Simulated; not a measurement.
# Timings for Nb3: PBE, RPA@PBE and more

Nb3 has 3 atoms, and is taken here as neutral and with spin multiplicity 4, which need not be its ground state. A run at the RPA@PBE/def2-TZVP level (120 basis functions) needed 5.5 s, on 4 threads of an Arm Neoverse V2, building on an earlier run. Every run below took under five minutes.

Neighbour distances: Nb–Nb 2.34 to 2.47 Å. Single points, computed with an electronic-structure code. Settings: def2-TZVP (120 functions); unrestricted; no search from other starts; core potential; started from an earlier run. Each run used 4 threads of an Arm Neoverse V2.

| Method | Energy (hartree) | Correlation energy (hartree) | Wall time | Notes |
| --- | --- | --- | --- | --- |
| PBE-D4 | −170.84829 | – | 4.1 s |  |
| B97M-V | −170.74220 | – | 17 s |  |
| r²SCAN-D4 | −170.82705 | – | 17 s |  |
| HSE06-D4 | −170.69396 | – | 8.5 s |  |
| r²SCAN0-D4 | −170.65936 | – | 36 s |  |
| ωB97X-V | −170.51402 | – | 70 s |  |
| RPA@PBE | −170.38777 | −1.67886 | 5.5 s | no frozen orbitals |

No ratio to PBE-D4 is drawn for the higher levels, because of a start from an earlier run. ⟨S²⟩ of the unrestricted determinant reaches 4.59, against 3.75 for a pure spin state.

The RPA@PBE run was launched with `dft run in.yaml --threads 4 --pin off --events-out ev --progress --plain --max-ram 3916MiB`.

Times are wall-clock times, each measured once on a shared host, where other jobs can slow it. The times of the program are those of a development build of December 2026. The results hold for the settings shown, and need not be converged.
